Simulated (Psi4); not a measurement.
# How long does PBE0 take for C2H3Te?

C2H3Te (SMILES C=C[Te]) has 6 atoms, and is taken here as neutral and with spin multiplicity 2. A run at the PBE0/def2-TZVPD level (160 basis functions) finished in 27 s in Psi4, on 1 thread of an Intel Xeon Platinum 8581C (Emerald Rapids). Every run below took under a minute.

Neighbour distances: C–Te 2.07 Å, C–C 1.34 Å, C–H 1.08 to 1.09 Å. Single points, run with Psi4 1.11. Settings: unrestricted.

| Method | Basis | Energy (hartree) | Correlation energy (hartree) | Dipole (D) | Wall time | Hardware | Notes |
| --- | --- | --- | --- | --- | --- | --- | --- |
| PBE | 3-21G (55 functions) | −6662.20163 | – | 1.76 | 11 s | 1 thread, Intel Xeon Platinum 8581C (Emerald Rapids) |  |
| TPSS | def2-SVP (69 functions) | −345.83654 | – | 1.52 | 39 s | 1 thread, Intel Xeon 6975P-C (Granite Rapids) | core potential |
| HF | def2-SVP (69 functions) | −344.37405 | – | 0.73 | 5.4 s | 1 thread, AMD EPYC 7B13 (Zen 3) | core potential; also forces |
| PBE0 | def2-TZVPD (160 functions) | −345.93095 | – | 1.49 | 27 s | 1 thread, Intel Xeon Platinum 8581C (Emerald Rapids) | density fitting; core potential; also forces |
| MP2 | 3-21G (55 functions) | −6659.92486 | −0.19521 | – | 2.1 s | 1 thread, Intel Xeon Platinum 8581C (Emerald Rapids) | 20 frozen orbitals |

No ratio to PBE/3-21G is drawn for TPSS/def2-SVP, PBE0/def2-TZVPD or MP2/3-21G, since the runs differ in hardware or settings. ⟨S²⟩ of the unrestricted determinant reaches 0.93, against 0.75 for a pure spin state.

The PBE0/def2-TZVPD run was launched with `python run.py`.

Times are wall-clock times, each measured once on a host shared with other jobs, which makes it rough. The results hold for the settings shown, and need not be converged.
